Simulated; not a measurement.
# Timings for AlH4O2F: PBE, CCSD(T) and more

AlH4O2F has 8 atoms, and is taken here as neutral and with spin multiplicity 1. A run at the CCSD(T)/def2-TZVPP level (191 basis functions) took 44 s, on 2 threads of an Intel Xeon Platinum 8488C (Sapphire Rapids). Every run below took under a minute.

Neighbour distances: Al–F 1.65 Å, Al–O 1.68 Å, O–H 0.95 Å, H–H 0.75 Å. No bond of normal length joins AlH2O2F and H2, which come within 2.30 Å. Single points, run with an electronic-structure code. Hardware for each run: 2 threads of an Intel Xeon Platinum 8488C (Sapphire Rapids).

| Method | Basis | Energy (hartree) | Correlation energy (hartree) | HOMO–LUMO gap (eV) | Wall time | Notes |
| --- | --- | --- | --- | --- | --- | --- |
| LDA | def2-TZVPP (191 functions) | −492.62804 | – | – | 0.95 s |  |
| PBE-D4 | def2-TZVPP (191 functions) | −495.02730 | – | – | 1.6 s |  |
| B97M-V | def2-TZVPP (191 functions) | −495.27868 | – | – | 5.5 s |  |
| r²SCAN-D4 | def2-TZVPP (191 functions) | −495.28550 | – | – | 2.4 s |  |
| HF | STO-3G (28 functions) | −487.10530 | – | – | 0.15 s |  |
| B3LYP-D4 | def2-TZVPP (191 functions) | −495.46083 | – | – | 2.3 s |  |
| PBE0-D4 | def2-TZVPP (191 functions) | −495.04986 | – | 9.01 | 2.5 s |  |
| ωB97M-V | def2-TZVPP (191 functions) | −495.33377 | – | – | 4.9 s |  |
| PBE-QIDH | def2-TZVPP (191 functions) | −494.93631 | – | – | 3.8 s | 8 frozen orbitals |
| MP2 | def2-QZVPP (361 functions) | −494.64759 | −0.91654 | – | 13 s | 8 frozen orbitals |
| RPA@PBE | def2-TZVPP (191 functions) | −494.95574 | −1.29501 | – | 4.3 s | 8 frozen orbitals |
| CCSD(T) | def2-TZVPP (191 functions) | −494.59138 | −0.88115 | – | 44 s | 8 frozen orbitals |

On like hardware and at like settings, PBE-QIDH/def2-TZVPP took about 2.4 times as long as PBE-D4/def2-TZVPP, RPA@PBE/def2-TZVPP about 2.8 times and CCSD(T)/def2-TZVPP about 28 times. No ratio to PBE-D4/def2-TZVPP is drawn for MP2/def2-QZVPP, since the runs differ in settings.

The CCSD(T)/def2-TZVPP run was launched with `dft run in.yaml --threads 2 --pin off --events-out ev --progress --plain --max-ram 4352MiB`.

Times are wall-clock times, each measured once on a host shared with other jobs, which makes it rough. The program was a development build of December 2026, and later builds may differ in speed. Unless noted, its times include a search for a lower state from other starts. Results belong to these settings; their convergence is not shown here.
